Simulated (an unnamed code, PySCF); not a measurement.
# How long does MP2 take for Si4PH11?

Si4PH11 (SMILES [SiH3][SiH2][SiH]([SiH3])P) has 16 atoms, and is taken here as neutral and with spin multiplicity 1. A run at the MP2/def2-TZVPP level (364 basis functions) took 7.8 s in the unnamed code, on 4 threads of an Arm Neoverse V2.

Neighbour distances: Si–P 2.25 Å, Si–Si 2.32 to 2.34 Å, P–H 1.38 Å, Si–H 1.46 to 1.48 Å. NMR calculations, computed with PySCF 2.14.0 (with in-house routines). Settings: density fitting.
- OPBE (cc-pVDZ, 145 functions; also field gradients and a triplet excitation): mean H shielding 28.51 ppm, HOMO–LUMO gap 4.84 eV
- PBE0 (pcSseg-1, 175 functions): mean H shielding 28.58 ppm, HOMO–LUMO gap 6.51 eV

Another geometry was used too. Neighbour distances: Si–P 2.29 Å, Si–Si 2.35 Å, P–H 1.44 Å, Si–H 1.51 Å. Single points, run with the unnamed code. Hardware for each run: 4 threads of an Arm Neoverse V2.
- MP2 (def2-TZVPP, 364 functions; 25 frozen orbitals): 7.8 s; energy −1503.58642 hartree, correlation energy −0.66870 hartree
- CCSD(T) (def2-SVP, 145 functions; 25 frozen orbitals): 10 s; energy −1503.04560 hartree, correlation energy −0.65538 hartree

No cost ratio is given, since the runs differ in settings.

Another geometry was used too. Neighbour distances: Si–P 2.26 Å, Si–Si 2.33 to 2.34 Å, P–H 1.38 Å, Si–H 1.46 to 1.48 Å. Single point, computed with the unnamed code. Settings: def2-SVP (145 functions); no search from other starts. r²SCAN-D4 took 1.8 s on 4 threads of an Arm Neoverse V2. Result: energy −1505.31776 hartree.

The MP2/def2-TZVPP run was launched with `dft run input.yaml --threads 4 --pin off --max-ram 7830MiB --events-out events.jsonl --progress --plain --runs-dir runs`.

Each time is the wall time of a single run on a shared host, where other jobs can slow it. The times of the unnamed code are those of a development build of December 2026. Unless noted, its times include a search for a lower state from other starts. The results hold for the settings shown, and need not be converged.
